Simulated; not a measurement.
# The cost of calculations on CH4AlClGa

CH4AlClGa has 8 atoms, and is taken here with a charge of +1 and with spin multiplicity 1. A run at the r²SCAN-D4/def2-SVP level (102 basis functions) finished in 2.1 s, on 2 threads of an Arm Neoverse V2.

Neighbour distances include: Ga–C 2.38 Å, Al–Cl 2.07 Å, C–Cl 1.81 Å, Al–H 1.53 Å. Single points, computed with an electronic-structure code. Hardware for each run: 2 threads of an Arm Neoverse V2.
- r²SCAN-D4 (def2-SVP, 102 functions; no search from other starts): 2.1 s; energy −2667.08321 hartree, HOMO–LUMO gap 3.11 eV
- HF (STO-3G, 45 functions): 1.8 s; energy −2633.95869 hartree

No ratio is drawn from the two times, since the runs differ in settings.

The r²SCAN-D4/def2-SVP run was launched with `dft run input.yaml --threads 2 --pin off --max-ram 4350MiB --events-out events.jsonl --progress --plain --runs-dir runs`.

Times are wall-clock times, each measured once on a host shared with other jobs, which makes it rough. The times of the program are those of a development build of December 2026. Unless noted, its times include a search for a lower state from other starts. The results hold for the settings shown, and need not be converged.
